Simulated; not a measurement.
C4H6FNSi at 2 levels of theory: results, times and hardware

C4H6FNSi (SMILES NC1=C(F)C=C[SiH2]1) has 13 atoms, and is taken here as neutral and with spin multiplicity 1. A run at the r²SCAN-D4/def2-SVP level (132 basis functions) took 2.5 s, on 2 threads of an Intel Xeon Platinum 8375C (Ice Lake). Every run below took under ten seconds.

Neighbour distances include: Si–C 1.87 to 1.90 Å, C–F 1.37 Å, C–N 1.37 Å, C–C 1.34 to 1.44 Å. Single points, computed with an electronic-structure code. Each run used 2 threads of an Intel Xeon Platinum 8375C (Ice Lake).

Method     Basis                     Energy (hartree)  HOMO–LUMO gap (eV)  Wall time  Notes
r²SCAN-D4  def2-SVP (132 functions)  −599.56712        2.71                2.5 s      no search from other starts
HF         STO-3G (45 functions)     −590.43320        –                   0.41 s

No cost ratio is given, since the runs differ in settings.

The r²SCAN-D4/def2-SVP run was launched with:
    dft run input.yaml --threads 2 --pin off --max-ram 5220MiB --events-out events.jsonl --progress --plain --runs-dir runs

Each time is the wall time of a single run on a host shared with other jobs, which makes it rough. The program was a development build of December 2026, and later builds may differ in speed. Unless noted, its times include a search for a lower state from other starts. Results belong to these settings; their convergence is not shown here.
